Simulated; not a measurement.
Timings for C2H2Be2O: HF and r²SCAN

C2H2Be2O has 7 atoms, and is taken here as neutral and with spin multiplicity 1. A run at the r²SCAN-D4/def2-SVP level (70 basis functions) took 3.0 s, on 1 thread of an Arm Neoverse N1. Every run below took under ten seconds.

Neighbour distances include: C–C 1.23 Å, Be–O 1.36 to 1.59 Å, Be–C 1.88 to 1.94 Å, Be–Be 2.12 Å. Single points, computed with an electronic-structure code. Hardware for each run: 1 thread of an Arm Neoverse N1.

Method     Basis                    Energy (hartree)  Wall time  Notes
r²SCAN-D4  def2-SVP (70 functions)  −181.86201        3.0 s      no search from other starts
HF         STO-3G (27 functions)    −178.69712        0.36 s

No ratio is drawn from the two times, since the runs differ in settings.

The r²SCAN-D4/def2-SVP run was launched with:
    dft run input.yaml --threads 1 --pin off --max-ram 2610MiB --events-out events.jsonl --progress --plain --runs-dir runs

Times are wall-clock times, each measured once on a shared host, where other jobs can slow it. The times of the program are those of a development build of December 2026. Unless noted, its times include a search for a lower state from other starts. The results hold for the settings shown, and need not be converged.
